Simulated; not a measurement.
# C3H8AlNO: results and run times by method

C3H8AlNO has 14 atoms, and is taken here as neutral and with spin multiplicity 1. A run at the CCSD(T)/def2-SVP level (128 basis functions) took 8.4 s, on 2 threads of an Intel Xeon 6975P-C (Granite Rapids).

Neighbour distances include: Al–N 1.99 Å, Al–C 1.95 to 2.02 Å, C–O 1.22 Å, C–N 1.51 Å. Single points, computed with an electronic-structure code. Each run used 2 threads of an Intel Xeon 6975P-C (Granite Rapids).

| Method | Basis | Energy (hartree) | Correlation energy (hartree) | Wall time | Notes |
| --- | --- | --- | --- | --- | --- |
| MP2 | def2-TZVPP (309 functions) | −490.62565 | −1.03403 | 6.6 s | 10 frozen orbitals |
| CCSD(T) | def2-SVP (128 functions) | −490.13818 | −0.91778 | 8.4 s | 10 frozen orbitals |

No ratio is drawn from the two times, since the runs differ in settings.

The CCSD(T)/def2-SVP run was launched with `dft run input.yaml --threads 2 --pin off --max-ram 5220MiB --events-out events.jsonl --progress --plain --runs-dir runs`.

Each time is the wall time of a single run on a shared host, where other jobs can slow it. The program was a development build of December 2026, and later builds may differ in speed. Unless noted, its times include a search for a lower state from other starts. The results hold for the settings shown, and need not be converged.
